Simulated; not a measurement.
# CH7BOSSi at 8 levels of theory: results, times and hardware

CH7BOSSi (SMILES O[SiH2]CBS) has 12 atoms, and is taken here as neutral and with spin multiplicity 1. A run at the CCSD(T)/def2-TZVPP level (275 basis functions) finished in 54 s, on 4 threads of an AMD EPYC 9R45 (Zen 5).

Neighbour distances include: Si–O 1.65 Å, B–S 1.79 Å, Si–C 1.88 Å, B–C 1.54 Å. Single points, run with an electronic-structure code. Each one ran with 4 threads of an AMD EPYC 9R45 (Zen 5).

| Method | Basis | Energy (hartree) | Correlation energy (hartree) | HOMO–LUMO gap (eV) | Dipole (D) | Wall time | Notes |
| --- | --- | --- | --- | --- | --- | --- | --- |
| PBE-D4 | def2-TZVPP (275 functions) | −829.74001 | – | 4.77 | 1.34 | 1.1 s | also forces |
| r²SCAN-D4 | def2-TZVPP (275 functions) | −830.11008 | – | 5.33 | 1.37 | 1.9 s | also forces |
| PBE0-D4 | def2-TZVPP (275 functions) | −829.81878 | – | 6.85 | – | 1.4 s |  |
| ωB97M-V | def2-TZVPP (275 functions) | −830.13249 | – | 10.90 | 1.39 | 4.4 s | also forces |
| ωB97X-V | def2-TZVPP (275 functions) | −830.09331 | – | 11.27 | – | 3.1 s |  |
| B2PLYP | def2-TZVPP (275 functions) | −829.87810 | – | – | – | 2.4 s | 13 frozen orbitals |
| MP2 | def2-QZVPP (521 functions) | −829.03482 | −0.88136 | – | – | 9.0 s | 13 frozen orbitals |
| CCSD(T) | def2-TZVPP (275 functions) | −829.03579 | −0.90946 | – | – | 54 s | 13 frozen orbitals |

At the same numerical settings on the same kind of machine, r²SCAN-D4/def2-TZVPP took about 1.6 times as long as PBE-D4/def2-TZVPP, and ωB97M-V/def2-TZVPP about 3.8 times. No ratio to PBE-D4/def2-TZVPP is drawn for the other higher levels, since the runs differ in settings.

The CCSD(T)/def2-TZVPP run was launched with `dft run in.yaml --threads 4 --pin off --events-out ev --progress --plain --max-ram 10444MiB`.

Each time is the wall time of a single run on a shared host, where other jobs can slow it. The times of the program are those of a development build of December 2026. Unless noted, its times include a search for a lower state from other starts. The results hold for the settings shown, and need not be converged.
